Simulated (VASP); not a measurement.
# Timings for NaAsSe2: PBE, r²SCAN and more

The system is a crystal of composition NaAsSe2. A run at the r²SCAN level (4 atoms, 4×4×3 k mesh) took 79 s in VASP, with 1 MPI rank on an Intel Xeon Platinum 8375C (Ice Lake). Every run below took under five minutes.

Cell: 4 atoms, space group P4/mmm, edges of 4.001, 4.001 and 5.568 Å, angles of 90°, 22.29 Å³ per atom. Single points with forces and stress, computed with VASP 6.6.1. Settings: a 4×4×3 k mesh; no spin polarisation. Each one ran with 1 MPI rank on an Intel Xeon Platinum 8375C (Ice Lake).
- PBE (plane waves to 500 eV with PAW (As, Na_pv, Se)): 29 s; no gap, pressure −0.2 GPa
- PBEsol (plane waves to 500 eV with PAW (As, Na_pv, Se)): 26 s; no gap, pressure −2.7 GPa
- r²SCAN (plane waves to 550 eV with PAW (As, Na_pv, Se); also fields on a grid): 79 s; gap 0.02 eV, pressure −1.8 GPa

No ratio to PBE is drawn for r²SCAN, since the runs differ in settings. The time of r²SCAN includes a first step with PBE, which took 22 s.

Each step of the r²SCAN run was launched with `mpirun -np 1 vasp_std > vasp.out`.

Times are wall-clock times, each measured once on a host shared with other jobs, which makes it rough. Gaps are read on the k mesh, which can miss the band edges. Results belong to these settings; their convergence is not shown here.
